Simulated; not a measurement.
# How long does PBE0 take for C6H9FO?

C6H9FO (SMILES CC1CCC(F)C1=O) has 17 atoms, and is taken here as neutral and with spin multiplicity 3, which need not be its ground state. A run at the PBE0/def2-SVPD level (238 basis functions) took 9.9 s, on 4 threads of an Arm Neoverse V1. Every run below took under a minute.

Neighbour distances: C–F 1.40 Å, C–O 1.20 Å, C–C 1.51 to 1.55 Å, C–H 1.10 to 1.11 Å. Single point, run with an electronic-structure code. Settings: def2-SVPD (238 functions); unrestricted. PBE0 took 9.9 s on 4 threads of an Arm Neoverse V1. Result: energy −408.27111 hartree.

Another geometry was used too. Neighbour distances: C–F 1.38 Å, C–O 1.20 Å, C–C 1.52 to 1.54 Å, C–H 1.09 to 1.10 Å. Single point, run with an electronic-structure code. Settings: def2-SVP (157 functions); unrestricted; no search from other starts. r²SCAN-D4 took 4.5 s on 4 threads of an Arm Neoverse V1. Result: energy −408.47681 hartree.

The PBE0/def2-SVPD run was launched with `dft run input.yaml --threads 4 --pin off --max-ram 7830MiB --events-out events.jsonl --progress --plain --runs-dir runs`.

Times are wall-clock times, each measured once on a host shared with other jobs, which makes it rough. The program was a development build of December 2026, and later builds may differ in speed. Unless noted, its times include a search for a lower state from other starts. The results hold for the settings shown, and need not be converged.
